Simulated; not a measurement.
# C4H4BrNS: results and run times by method

C4H4BrNS (SMILES Sc1cc[nH]c1Br) has 11 atoms, and is taken here as neutral and with spin multiplicity 3, which need not be its ground state. A run at the PBE0/def2-SVPD level (200 basis functions) needed 33 s, on 2 threads of an Arm Neoverse V2. Every run below took under a minute.

Neighbour distances include: C–Br 1.86 Å, C–S 1.76 Å, C–N 1.37 to 1.38 Å, C–C 1.38 to 1.43 Å. Single point, computed with an electronic-structure code. Settings: def2-SVPD (200 functions); unrestricted. PBE0 took 33 s on 2 threads of an Arm Neoverse V2. Result: energy −3180.52379 hartree.

Another geometry was used too. Neighbour distances include: C–Br 1.88 Å, C–S 1.76 Å, C–N 1.36 Å, C–C 1.37 to 1.41 Å. Single point, computed with an electronic-structure code. Settings: def2-SVP (140 functions); unrestricted; no search from other starts. r²SCAN-D4 took 10 s on 2 threads of an Arm Neoverse V2. Result: energy −3181.02784 hartree.

The PBE0/def2-SVPD run was launched with `dft run input.yaml --threads 2 --pin off --max-ram 5220MiB --events-out events.jsonl --progress --plain --runs-dir runs`.

Each time is the wall time of a single run on a shared host, where other jobs can slow it. The times of the program are those of a development build of December 2026. Unless noted, its times include a search for a lower state from other starts. Results belong to these settings; their convergence is not shown here.
